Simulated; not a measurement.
# YO2: results and run times by method

YO2 has 3 atoms, and is taken here with a charge of +1 and with spin multiplicity 3, which need not be its ground state. A run at the PBE0-D4/def2-SVP level (59 basis functions) finished in 6.5 s, on 2 threads of an AMD EPYC 7R13 (Zen 3).

Neighbour distances: Y–O 2.00 Å. Single points, computed with an electronic-structure code. Settings: unrestricted; core potential. Each one ran with 2 threads of an AMD EPYC 7R13 (Zen 3).

| Method | Basis | Energy (hartree) | Wall time | Notes |
| --- | --- | --- | --- | --- |
| LDA | def2-TZVPP | −187.30696 | 10 s |  |
| PBE-D4 | def2-TZVPP | −188.35858 | 23 s |  |
| r²SCAN-D4 | def2-TZVPP | −188.45426 | 35 s |  |
| B3LYP-D4 | def2-TZVPP | −188.51686 | 14 s |  |
| PBE0-D4 | def2-SVP (59 functions) | −188.14025 | 6.5 s |  |
| ωB97M-V | def2-TZVPP | −188.38750 | 40 s |  |
| B2PLYP | def2-TZVPP | −188.32729 | 18 s | 2 frozen orbitals |

No ratio to PBE-D4/def2-TZVPP is drawn for the higher levels, because of different settings or searches for a lower state.

The PBE0-D4/def2-SVP run was launched with `dft run input.yaml --threads 2 --pin off --max-ram 5120MiB --backend cpu --events-out ev --progress --plain --runs-dir out`.

Times are wall-clock times, each measured once on a shared host, where other jobs can slow it. The times of the program are those of a development build of December 2026. Unless noted, its times include a search for a lower state from other starts. The results hold for the settings shown, and need not be converged.
